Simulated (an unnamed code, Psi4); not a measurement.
# GeH2S: results and run times by method

GeH2S (SMILES [SH][GeH]) has 4 atoms, and is taken here as neutral and with spin multiplicity 3, which need not be its ground state.

Neighbour distances: Ge–S 2.23 Å, Ge–H 1.59 Å, S–H 1.34 Å. Single points, computed with the unnamed code. Settings: STO-3G (29 functions); unrestricted. Hardware for each run: 1 thread of an Arm Neoverse V1.

| Method | Energy (hartree) | Correlation energy (hartree) | Wall time | Notes |
| --- | --- | --- | --- | --- |
| BLYP | −2447.76422 | – | 6.3 s |  |
| PBE | −2447.33672 | – | 5.7 s |  |
| r²SCAN | −2447.96079 | – | 12 s |  |
| HF | −2445.99759 | – | 0.30 s |  |
| B3LYP | −2447.88858 | – | 4.8 s |  |
| PBE0 | −2447.55968 | – | 3.9 s |  |
| ωB97M-V | −2448.00477 | – | 53 s |  |
| B2PLYP | −2447.40273 | – | 3.6 s | 14 frozen orbitals |
| MP2 | −2446.03961 | −0.04202 | 0.34 s | 14 frozen orbitals |
| RPA@PBE | −2446.11523 | −0.20310 | 15 s | 14 frozen orbitals |
| CCSD(T) | −2446.06139 | −0.06380 | 0.58 s | 14 frozen orbitals |
| CCSDT | −2446.06174 | −0.06415 | 2.1 s | 14 frozen orbitals |
| CCSDT(Q) | −2446.06175 | −0.06416 | 2.8 s | 14 frozen orbitals |
| full CI | −2446.06175 | – | 7.8 s | 14 frozen orbitals |

No ratio to PBE is drawn for the higher levels, because of different settings or searches for a lower state. CCSDT(Q) lies 0.36 millihartree below CCSD(T).

The geometry is the same as above. Single points, run with Psi4 1.11. Settings: cc-pVTZ (105 functions); unrestricted.

| Method | Energy (hartree) | Correlation energy (hartree) | Dipole (D) | Notes |
| --- | --- | --- | --- | --- |
| HF | −2474.06415 | – | 1.49 | also forces |
| ωB97X | −2476.39933 | – | 1.25 |  |
| DSD-PBEP86 | −2475.16537 | – | – | 14 frozen orbitals; density fitting for correlation |
| MP2 | −2474.39297 | −0.32882 | – | 14 frozen orbitals |
| MP3 | −2474.41759 | −0.35343 | – | 14 frozen orbitals |

No ratio to HF is drawn for the higher levels, since the runs differ in hardware or settings.

The MP3/cc-pVTZ run was launched with `psi4 -n 1 input.inp input.out`.

Each time is the wall time of a single run on a shared host, where other jobs can slow it. The times of the unnamed code are those of a development build of December 2026. Unless noted, its times include a search for a lower state from other starts. Results belong to these settings; their convergence is not shown here.
